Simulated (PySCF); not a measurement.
Si3H5F3: results and run times by method

Si3H5F3 has 11 atoms, and is taken here as neutral and with spin multiplicity 1. A run at the CCSD(T)/def2-SVP level (121 basis functions) needed 1.7 min in PySCF, on 2 threads of an Intel Xeon Platinum 8375C (Ice Lake). Every run below took under five minutes.

Neighbour distances: Si–Si 2.32 to 2.34 Å, Si–F 1.58 Å, Si–H 1.49 Å. Single points, computed with PySCF 2.14.0. Settings: density fitting. Each one ran with 2 threads of an Intel Xeon Platinum 8375C (Ice Lake).

Method     Basis                       Energy (hartree)  Correlation energy (hartree)  HOMO–LUMO gap (eV)  Dipole (D)  Wall time  Notes
PBE-D4     def2-TZVPP (289 functions)  −1170.65154       –                             6.10                2.18        24 s
SVWN5      def2-TZVPP (289 functions)  −1165.99736       –                             6.00                2.33        18 s
r²SCAN-D4  def2-TZVPP (289 functions)  −1171.18843       –                             6.59                2.22        47 s
B3LYP-D4   def2-TZVPP (289 functions)  −1171.46749       –                             7.71                2.34        24 s
PBE0-D4    def2-TZVPP (289 functions)  −1170.73929       –                             8.07                2.34        26 s
ωB97M-V    def2-TZVPP (289 functions)  −1171.24222       –                             11.83               2.32        2.1 min
PBE-QIDH   def2-TZVPP (289 functions)  −1170.44528       –                             –                   –           25 s       18 frozen orbitals
MP2        def2-TZVPP (289 functions)  −1169.51772       −1.10722                      –                   –           5.1 s      18 frozen orbitals
CCSD(T)    def2-SVP (121 functions)    −1168.60503       −0.91222                      –                   –           1.7 min    18 frozen orbitals

At the same numerical settings on the same kind of machine, ωB97M-V/def2-TZVPP took about 5.3 times as long as PBE-D4/def2-TZVPP, PBE-QIDH/def2-TZVPP about as long and MP2/def2-TZVPP about 0.21 times. A ratio under one can come from fewer iterations or a quieter host. No ratio to PBE-D4/def2-TZVPP is drawn for CCSD(T)/def2-SVP, since the runs differ in settings.

The CCSD(T)/def2-SVP run was launched with:
    python input.py

Each time is the wall time of a single run on a host shared with other jobs, which makes it rough. Results belong to these settings; their convergence is not shown here.
